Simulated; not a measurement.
# The cost of calculations on C2H5BN

C2H5BN (SMILES [BH2-]1CC=N1) has 9 atoms, and is taken here with a charge of −1 and with spin multiplicity 1. A run at the r²SCAN-D4/def2-SVPD level (120 basis functions) needed 1.6 s, on 2 threads of an Intel Xeon Platinum 8259CL (Cascade Lake). Every run below took under ten seconds.

Neighbour distances include: C–N 1.26 Å, C–C 1.48 Å, B–N 1.60 Å, B–C 1.67 Å. Single points, computed with an electronic-structure code. Each run used 2 threads of an Intel Xeon Platinum 8259CL (Cascade Lake).

| Method | Basis | Energy (hartree) | Wall time | Notes |
| --- | --- | --- | --- | --- |
| r²SCAN-D4 | def2-SVPD (120 functions) | −158.60261 | 1.6 s | no search from other starts |
| HF | STO-3G (25 functions) | −155.68884 | 0.16 s |  |

No ratio is drawn from the two times, since the runs differ in settings.

The r²SCAN-D4/def2-SVPD run was launched with `dft run input.yaml --threads 2 --pin off --max-ram 4350MiB --events-out events.jsonl --progress --plain --runs-dir runs`.

Each time is the wall time of a single run on a shared host, where other jobs can slow it. The times of the program are those of a development build of December 2026. Unless noted, its times include a search for a lower state from other starts. Results belong to these settings; their convergence is not shown here.
